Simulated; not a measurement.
# Timings for GaH2Cl2F: PBE, CCSD(T) and more

GaH2Cl2F has 6 atoms, and is taken here as neutral and with spin multiplicity 1. A run at the CCSD(T)/def2-TZVPP level (191 basis functions) took 2.1 min, on 4 threads of an AMD EPYC.

Neighbour distances: Ga–Cl 2.11 Å, Ga–F 1.95 Å, Ga–H 1.75 to 1.83 Å. The geometry comes from a search for a transition state. Single points, run with an electronic-structure code. Each one ran with 4 threads of an AMD EPYC.

| Method | Basis | Energy (hartree) | Correlation energy (hartree) | HOMO–LUMO gap (eV) | Wall time | Notes |
| --- | --- | --- | --- | --- | --- | --- |
| BLYP-D4 | def2-TZVPP (191 functions) | −2946.52418 | – | – | 4.4 s |  |
| PBE-D4 | def2-TZVPP (191 functions) | −2945.70465 | – | – | 4.5 s |  |
| B97M-V | def2-TZVPP (191 functions) | −2945.81853 | – | – | 11 s |  |
| r²SCAN-D4 | def2-TZVPP (191 functions) | −2946.35694 | – | – | 6.5 s |  |
| HF | STO-3G (43 functions) | −2909.27326 | – | – | 0.51 s |  |
| B3LYP-D4 | def2-TZVPP (191 functions) | −2946.54999 | – | – | 7.5 s |  |
| PBE0-D4 | def2-TZVPP (191 functions) | −2945.81533 | – | 7.90 | 6.0 s |  |
| ωB97M-V | def2-TZVPP (191 functions) | −2946.28268 | – | – | 21 s |  |
| B2PLYP | def2-TZVPP (191 functions) | −2945.78412 | – | – | 14 s | 20 frozen orbitals |
| MP2 | def2-QZVPP (346 functions) | −2944.26948 | −1.19856 | – | 28 s | 20 frozen orbitals |
| RPA@PBE | def2-TZVPP (191 functions) | −2944.31684 | −1.38966 | – | 9.6 s | 20 frozen orbitals |
| CCSD(T) | def2-TZVPP (191 functions) | −2943.95104 | −0.95009 | – | 2.1 min | 20 frozen orbitals |

At the same numerical settings on the same kind of machine, B2PLYP/def2-TZVPP took about 3.0 times as long as PBE-D4/def2-TZVPP, RPA@PBE/def2-TZVPP about 2.1 times and CCSD(T)/def2-TZVPP about 28 times. No ratio to PBE-D4/def2-TZVPP is drawn for MP2/def2-QZVPP, since the runs differ in settings.

The CCSD(T)/def2-TZVPP run was launched with `dft run in.yaml --threads 4 --pin off --events-out ev --progress --plain --max-ram 9574MiB`.

Times are wall-clock times, each measured once on a shared host, where other jobs can slow it. The program was a development build of December 2026, and later builds may differ in speed. Unless noted, its times include a search for a lower state from other starts. The results hold for the settings shown, and need not be converged.
